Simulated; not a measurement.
# Timings for C3H5FS: PBE, CCSD(T) and more

C3H5FS (SMILES C=C(S)CF) has 10 atoms, and is taken here as neutral and with spin multiplicity 1. A run at the CCSD(T)/def2-TZVPP level (236 basis functions) took 1.9 min, on 4 threads of an Arm Neoverse V1. Every run below took under five minutes.

Neighbour distances include: C–S 1.76 Å, C–F 1.37 Å, C–C 1.33 to 1.49 Å, S–H 1.34 Å. Single points, computed with an electronic-structure code. Each one ran with 4 threads of an Arm Neoverse V1.

| Method | Basis | Energy (hartree) | Correlation energy (hartree) | HOMO–LUMO gap (eV) | Dipole (D) | Wall time | Notes |
| --- | --- | --- | --- | --- | --- | --- | --- |
| PBE-D4 | def2-TZVPP (236 functions) | −615.01717 | – | 4.51 | 1.09 | 2.2 s | also forces |
| r²SCAN-D4 | def2-TZVPP (236 functions) | −615.29435 | – | 4.94 | 1.11 | 4.2 s | also forces |
| PBE0-D4 | def2-TZVPP (236 functions) | −615.06134 | – | 6.61 | – | 2.4 s |  |
| ωB97M-V | def2-TZVPP (236 functions) | −615.32933 | – | 10.82 | 1.09 | 9.5 s | also forces |
| ωB97X-V | def2-TZVPP (236 functions) | −615.30470 | – | 11.09 | – | 6.5 s |  |
| B2PLYP | def2-TZVPP (236 functions) | −615.14441 | – | – | – | 4.6 s | 9 frozen orbitals |
| MP2 | def2-QZVPP (448 functions) | −614.56332 | −0.98863 | – | – | 19 s | 9 frozen orbitals |
| CCSD(T) | def2-TZVPP (236 functions) | −614.55171 | −0.99787 | – | – | 1.9 min | 9 frozen orbitals |

On like hardware and at like settings, r²SCAN-D4/def2-TZVPP took about 1.9 times as long as PBE-D4/def2-TZVPP, and ωB97M-V/def2-TZVPP about 4.4 times. No ratio to PBE-D4/def2-TZVPP is drawn for the other higher levels, since the runs differ in settings.

The CCSD(T)/def2-TZVPP run was launched with `dft run in.yaml --threads 4 --pin off --events-out ev --progress --plain --max-ram 10444MiB`.

Each time is the wall time of a single run on a shared host, where other jobs can slow it. The program was a development build of December 2026, and later builds may differ in speed. Unless noted, its times include a search for a lower state from other starts. Results belong to these settings; their convergence is not shown here.
